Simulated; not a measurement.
C2H5IOSi at 11 levels of theory: results, times and hardware

C2H5IOSi (SMILES OC([SiH3])=CI) has 10 atoms, and is taken here as neutral and with spin multiplicity 1. A run at the CCSD(T)/def2-TZVPP level (255 basis functions) finished in 5.7 min, on 4 threads of an Arm Neoverse V1. Every run below took under ten minutes.

Neighbour distances include: C–I 2.08 Å, Si–C 1.88 Å, C–O 1.35 Å, C–C 1.33 Å. Single points, run with an electronic-structure code. Settings: core potential. Each run used 4 threads of an Arm Neoverse V1.

Method     Basis                       Energy (hartree)  Correlation energy (hartree)  HOMO–LUMO gap (eV)  Dipole (D)  Wall time  Notes
LDA        def2-TZVPP (255 functions)  −738.84374        –                             3.94                –           1.5 s
revPBE-D4  def2-TZVPP (255 functions)  −741.65194        –                             3.99                –           2.5 s
B97M-V     def2-TZVPP (255 functions)  −741.57882        –                             4.50                –           13 s
r²SCAN-D4  def2-TZVPP (255 functions)  −741.69753        –                             4.42                0.51        6.5 s      also forces
HSE06-D4   def2-TZVPP (255 functions)  −741.39544        –                             5.22                –           4.6 s
LC-ωPBE    def2-TZVPP (255 functions)  −741.53167        –                             10.77               –           3.5 s
PBE0-D4    def2-TZVPP (255 functions)  −741.41193        –                             5.99                –           4.2 s
PBE-QIDH   def2-TZVPP (255 functions)  −741.14230        –                             –                   –           8.5 s      12 frozen orbitals
MP2        def2-QZVPP (473 functions)  −740.56748        −1.40575                      –                   –           30 s       12 frozen orbitals
RPA@PBE    def2-TZVPP (255 functions)  −740.82931        −1.74852                      –                   –           8.5 s      12 frozen orbitals
CCSD(T)    def2-TZVPP (255 functions)  −740.37326        −1.22888                      –                   –           5.7 min    12 frozen orbitals

On like hardware and at like settings, PBE-QIDH/def2-TZVPP took about 5.7 times as long as LDA/def2-TZVPP, RPA@PBE/def2-TZVPP about 5.7 times and CCSD(T)/def2-TZVPP about 230 times. No ratio to LDA/def2-TZVPP is drawn for r²SCAN-D4/def2-TZVPP or MP2/def2-QZVPP, since the runs differ in settings.

The CCSD(T)/def2-TZVPP run was launched with:
    dft run in.yaml --threads 4 --pin off --events-out ev --progress --plain --max-ram 10444MiB

Each time is the wall time of a single run on a shared host, where other jobs can slow it. The program was a development build of December 2026, and later builds may differ in speed. Unless noted, its times include a search for a lower state from other starts. Results belong to these settings; their convergence is not shown here.
